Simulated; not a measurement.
How long does r²SCAN take for BGeSiH2Br?

BGeSiH2Br has 6 atoms, and is taken here as neutral and with spin multiplicity 1. A run at the r²SCAN-D4/def2-SVP level (106 basis functions) needed 1.3 s, on 2 threads of an Intel Xeon Platinum 8375C (Ice Lake).

Neighbour distances include: Ge–Br 2.53 Å, B–Br 2.22 Å, B–Ge 1.93 Å, B–Si 1.85 Å. Single points, computed with an electronic-structure code. Each one ran with 2 threads of an Intel Xeon Platinum 8375C (Ice Lake).

Method     Basis                     Energy (hartree)  HOMO–LUMO gap (eV)  Wall time  Notes
r²SCAN-D4  def2-SVP (106 functions)  −4965.91090       1.55                1.3 s      no search from other starts
HF         STO-3G (52 functions)     −4907.43928       –                   0.42 s

No cost ratio is given, since the runs differ in settings.

The r²SCAN-D4/def2-SVP run was launched with:
    dft run input.yaml --threads 2 --pin off --max-ram 4350MiB --events-out events.jsonl --progress --plain --runs-dir runs

Times are wall-clock times, each measured once on a host shared with other jobs, which makes it rough. The times of the program are those of a development build of December 2026. Unless noted, its times include a search for a lower state from other starts. The results hold for the settings shown, and need not be converged.
